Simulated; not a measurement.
# AlSnH3OBr at 2 levels of theory: results, times and hardware

AlSnH3OBr has 7 atoms, and is taken here as neutral and with spin multiplicity 2. A run at the r²SCAN-D4/def2-SVP level (105 basis functions) finished in 4.2 s, on 2 threads of an Arm Neoverse V2.

Neighbour distances include: Sn–Br 2.75 Å, Al–Sn 2.77 Å, Al–Br 2.44 Å, Al–O 1.63 Å. Single points, computed with an electronic-structure code. Settings: unrestricted. Each one ran with 2 threads of an Arm Neoverse V2.

| Method | Basis | Energy (hartree) | Wall time | Notes |
| --- | --- | --- | --- | --- |
| r²SCAN-D4 | def2-SVP (105 functions) | −3107.55608 | 4.2 s | no search from other starts; core potential |
| HF | STO-3G (62 functions) | −8822.58733 | 1.0 s |  |

No ratio is drawn from the two times, since the runs differ in settings.

The r²SCAN-D4/def2-SVP run was launched with `dft run input.yaml --threads 2 --pin off --max-ram 4350MiB --events-out events.jsonl --progress --plain --runs-dir runs`.

Times are wall-clock times, each measured once on a shared host, where other jobs can slow it. The program was a development build of December 2026, and later builds may differ in speed. Unless noted, its times include a search for a lower state from other starts. The results hold for the settings shown, and need not be converged.
